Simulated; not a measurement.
# What PBEsol and HSE06 cost for CrAl31As32

The system is a supercell of composition CrAl31As32 with a charge of +3 per cell. A run at the HSE06 level (64 atoms, 1×1×1 shifted k mesh) finished in 27 s, on one NVIDIA GB200 GPU and 8 threads of an Arm Neoverse V2.

Cell: 64 atoms, edges of 11.348 Å, angles of 90°, 22.83 Å³ per atom. Single point with forces, populations and analysis of states, run with an electronic-structure code. Settings: plane waves to 420 eV with PAW; a 1×1×1 shifted k mesh; no spin polarisation; symmetry off. HSE06 took 27 s on one NVIDIA GB200 GPU and 8 threads of an Arm Neoverse V2. Result: gap 0.75 eV, largest force 0.271 eV/Å.

Starting cell: 64 atoms, edges of 11.348 Å, angles of 90°, 22.83 Å³ per atom. Its atoms' positions may differ from those above. Relaxation of the atoms, run with an electronic-structure code. Further output: populations. Settings: plane waves to 420 eV with PAW; a 1×1×1 shifted k mesh; no spin polarisation; symmetry off. PBEsol took 3.8 s on one NVIDIA GB200 GPU and 8 threads of an Arm Neoverse V2. Result: gap 0.34 eV.

The HSE06 run was launched with `dft run in.yaml --threads 8 --pin off --max-ram 118750MiB --runs-dir r --events-out ev --progress --plain --backend cuda --devices 0, --max-vram 170GiB`.

Each time is the wall time of a single run on a shared host, where other jobs can slow it. Other jobs may have used the GPU too. The times of the program are those of a development build of December 2026. Gaps lie between the cell's highest filled and lowest empty level on the k mesh. Results belong to these settings; their convergence is not shown here.
